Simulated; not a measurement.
# C4H12OTc at 3 levels of theory: results, times and hardware

C4H12OTc has 18 atoms, and is taken here as neutral and with spin multiplicity 2. A run at the PBE0-D4/def2-TZVPD level (336 basis functions) finished in 14 s, on 4 threads of an Intel Xeon Platinum 8488C (Sapphire Rapids). Every run below took under a minute.

Neighbour distances: Tc–O 1.68 Å, Tc–C 2.14 Å, C–H 1.11 Å. Single points, run with an electronic-structure code. Settings: def2-TZVPD (336 functions); unrestricted; no search from other starts; core potential. Hardware for each run: 4 threads of an Intel Xeon Platinum 8488C (Sapphire Rapids).

| Method | Energy (hartree) | Wall time | Notes |
| --- | --- | --- | --- |
| PBE-D4 | −315.52280 | 6.5 s | started from an earlier run |
| r²SCAN-D4 | −315.68838 | 11 s | started from an earlier run |
| PBE0-D4 | −315.47307 | 14 s |  |

No ratio to PBE-D4 is drawn for r²SCAN-D4 or PBE0-D4, because of different settings or a start from an earlier run.

The PBE0-D4 run was launched with `dft run in.yaml --threads 4 --pin off --events-out ev --progress --plain --max-ram 8704MiB`.

Each time is the wall time of a single run on a host shared with other jobs, which makes it rough. The program was a development build of December 2026, and later builds may differ in speed. The results hold for the settings shown, and need not be converged.
